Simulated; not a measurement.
# C5H9ClOSi at 3 levels of theory: results, times and hardware

C5H9ClOSi (SMILES ClC[SiH]1CC=CCO1) has 17 atoms, and is taken here as neutral and with spin multiplicity 1. A run at the CCSD(T)/def2-SVP level (165 basis functions) finished in 70 s, on 4 threads of an Arm Neoverse V1.

Neighbour distances include: C–Cl 1.82 Å, Si–O 1.67 Å, Si–C 1.88 to 1.89 Å, C–O 1.41 Å. Single points, computed with an electronic-structure code. Each run used 4 threads of an Arm Neoverse V1.

| Method | Basis | Energy (hartree) | Correlation energy (hartree) | Wall time | Notes |
| --- | --- | --- | --- | --- | --- |
| MP2 | def2-TZVPP (396 functions) | −1019.40051 | −1.36410 | 17 s | 16 frozen orbitals |
| CCSD(T) | def2-SVP (165 functions) | −1018.66344 | −1.19931 | 70 s | 16 frozen orbitals |

No ratio is drawn from the two times, since the runs differ in settings.

Another geometry was used too. Neighbour distances include: C–Cl 1.78 Å, Si–O 1.62 Å, Si–C 1.90 Å, C–O 1.40 Å. Single point, computed with an electronic-structure code. Settings: def2-SVP (165 functions); no search from other starts. r²SCAN-D4 took 3.6 s on 4 threads of an Arm Neoverse V1. Result: energy −1020.23870 hartree.

The CCSD(T)/def2-SVP run was launched with `dft run input.yaml --threads 4 --pin off --max-ram 7830MiB --events-out events.jsonl --progress --plain --runs-dir runs`.

Times are wall-clock times, each measured once on a shared host, where other jobs can slow it. The program was a development build of December 2026, and later builds may differ in speed. Unless noted, its times include a search for a lower state from other starts. Results belong to these settings; their convergence is not shown here.
